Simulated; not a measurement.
# GaSnSiH2 at 2 levels of theory: results, times and hardware

GaSnSiH2 (SMILES [SiH]1=[Sn-][GaH]1) has 5 atoms, and is taken here with a charge of −1 and with spin multiplicity 1. A run at the CCSD(T)/def2-SVPD level (110 basis functions) needed 15 s, on 2 threads of an Intel Xeon Platinum 8488C (Sapphire Rapids). Every run below took under a minute.

Neighbour distances include: Ga–Sn 2.68 Å, Sn–Si 2.55 Å, Ga–Si 2.32 Å, Ga–H 1.61 Å. Single points, run with an electronic-structure code. Settings: core potential. Hardware for each run: 2 threads of an Intel Xeon Platinum 8488C (Sapphire Rapids).
- MP2 (def2-TZVPPD, 192 functions; 18 frozen orbitals): 7.8 s; energy −2427.38512 hartree, correlation energy −0.68396 hartree
- CCSD(T) (def2-SVPD, 110 functions; 18 frozen orbitals): 15 s; energy −2426.82578 hartree, correlation energy −0.47773 hartree

No cost ratio is given, since the runs differ in settings.

The CCSD(T)/def2-SVPD run was launched with `dft run input.yaml --threads 2 --pin off --max-ram 4350MiB --events-out events.jsonl --progress --plain --runs-dir runs`.

Each time is the wall time of a single run on a shared host, where other jobs can slow it. The program was a development build of December 2026, and later builds may differ in speed. Unless noted, its times include a search for a lower state from other starts. Results belong to these settings; their convergence is not shown here.
